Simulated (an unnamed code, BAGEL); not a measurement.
# Timings for C2H4N2: HF and r²SCAN

C2H4N2 (SMILES C=NC=N) has 8 atoms, and is taken here as neutral and with spin multiplicity 3, which need not be its ground state. A run at the r²SCAN-D4/def2-SVP level (76 basis functions) needed 1.5 s in the unnamed code, on 2 threads of an Intel Xeon at 2.7 GHz. Every run below took under ten seconds.

Neighbour distances: C–N 1.25 to 1.40 Å, N–H 1.02 Å, C–H 1.08 to 1.10 Å. Single point, run with the unnamed code. Settings: def2-SVP (76 functions); unrestricted; no search from other starts. r²SCAN-D4 took 1.5 s on 2 threads of an Intel Xeon at 2.7 GHz. Result: energy −187.69231 hartree.

Another geometry was used too. Neighbour distances: C–N 1.26 to 1.41 Å, N–H 1.02 Å, C–H 1.09 to 1.10 Å. Single point, computed with BAGEL 1.2.2. Settings: def2-SVPD (112 functions); unrestricted; density fitting with qzvpp-jkfit. HF took 5.4 s on 1 thread of an Arm Neoverse V1. Result: energy −186.65937 hartree, dipole 2.06 D.

The r²SCAN-D4/def2-SVP run was launched with `dft run input.yaml --threads 2 --pin off --max-ram 4350MiB --events-out events.jsonl --progress --plain --runs-dir runs`.

Times are wall-clock times, each measured once on a host shared with other jobs, which makes it rough. The unnamed code was a development build of December 2026, and later builds may differ in speed. Results belong to these settings; their convergence is not shown here.
